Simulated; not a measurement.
# Timings for Ti2Ru: PBEsol and r²SCAN

The system is a crystal of composition Ti2Ru. A relaxation of cell and atoms at the r²SCAN level (6 atoms, 12×12×8 k mesh) finished in 5.0 min, on 1 thread of an Arm Neoverse V1.

Starting cell: 6 atoms, space group P6_3/mmc, edges of 4.670, 4.670 and 4.888 Å, angles of 90°, 90° and 120°, 15.39 Å³ per atom. Relaxation of cell and atoms, run with an electronic-structure code. Settings: plane waves to 500 eV with PAW; a 12×12×8 k mesh; no spin polarisation. r²SCAN took 5.0 min on 1 thread of an Arm Neoverse V1. Result: relaxed volume 15.38 Å³/atom, no gap.

Starting cell: 6 atoms, space group P6_3/mmc, edges of 4.616, 4.616 and 4.887 Å, angles of 90°, 90° and 120°, 15.03 Å³ per atom. Relaxation of cell and atoms, computed with an electronic-structure code. Settings: plane waves to 420 eV with PAW; a 12×12×8 k mesh; no spin polarisation. PBEsol took 2.2 min on 1 thread of an Arm Neoverse V1. Result: relaxed volume 15.01 Å³/atom, no gap.

The r²SCAN run was launched with `dft run input.yaml --threads 1 --pin off --max-ram 2560MiB --backend cpu --events-out ev --progress --plain --runs-dir out`.

Each time is the wall time of a single run on a host shared with other jobs, which makes it rough. The program was a development build of December 2026, and later builds may differ in speed. Results belong to these settings; their convergence is not shown here.
